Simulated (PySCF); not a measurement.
# How long does B3LYP take for TmH3O3?

TmH3O3 has 7 atoms, and is taken here with a charge of −1 and with spin multiplicity 1. A run at the B3LYP level (88 basis functions) took 3.4 s in PySCF, on 2 threads of an Intel Xeon 6975P-C (Granite Rapids), building on an earlier run. Every run below took under ten seconds.

Neighbour distances: Tm–O 2.20 Å, O–H 0.96 Å. Single points with forces, run with PySCF 2.14.0. Settings: Tm lcecp-0-SVP with ECP59, O def2-SVP, H def2-SVP (88 functions); density fitting; 13 f electrons in the core, outside the multiplicity; started from an earlier run. Each one ran with 2 threads of an Intel Xeon 6975P-C (Granite Rapids).
- B3LYP: 3.4 s; energy −259.93858 hartree, HOMO–LUMO gap 4.60 eV
- ωB97X: 4.2 s; energy −259.88512 hartree, HOMO–LUMO gap 8.87 eV

No cost ratio is given, because of a start from an earlier run.

The B3LYP run was launched with `OMP_NUM_THREADS=2 python run.py`.

Each time is the wall time of a single run on a host shared with other jobs, which makes it rough. Results belong to these settings; their convergence is not shown here.
